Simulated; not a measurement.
# SiNH3OF at 2 levels of theory: results, times and hardware

SiNH3OF has 7 atoms, and is taken here with a charge of −1 and with spin multiplicity 1. A run at the r²SCAN-D4/def2-SVPD level (114 basis functions) took 0.64 s, on 2 threads of an AMD EPYC 9R45 (Zen 5). Every run below took under ten seconds.

Neighbour distances: Si–O 1.56 Å, Si–N 1.63 Å, Si–H 1.47 Å, N–H 1.01 Å. No bond of normal length joins F, SiNH2O and H, which come within 1.12 Å. Single points, run with an electronic-structure code. Hardware for each run: 2 threads of an AMD EPYC 9R45 (Zen 5).

| Method | Basis | Energy (hartree) | Wall time | Notes |
| --- | --- | --- | --- | --- |
| r²SCAN-D4 | def2-SVPD (114 functions) | −520.83779 | 0.64 s | no search from other starts |
| HF | STO-3G (27 functions) | −512.68280 | 0.08 s |  |

No cost ratio is given, since the runs differ in settings.

The r²SCAN-D4/def2-SVPD run was launched with `dft run input.yaml --threads 2 --pin off --max-ram 4350MiB --events-out events.jsonl --progress --plain --runs-dir runs`.

Each time is the wall time of a single run on a shared host, where other jobs can slow it. The program was a development build of December 2026, and later builds may differ in speed. Unless noted, its times include a search for a lower state from other starts. Results belong to these settings; their convergence is not shown here.
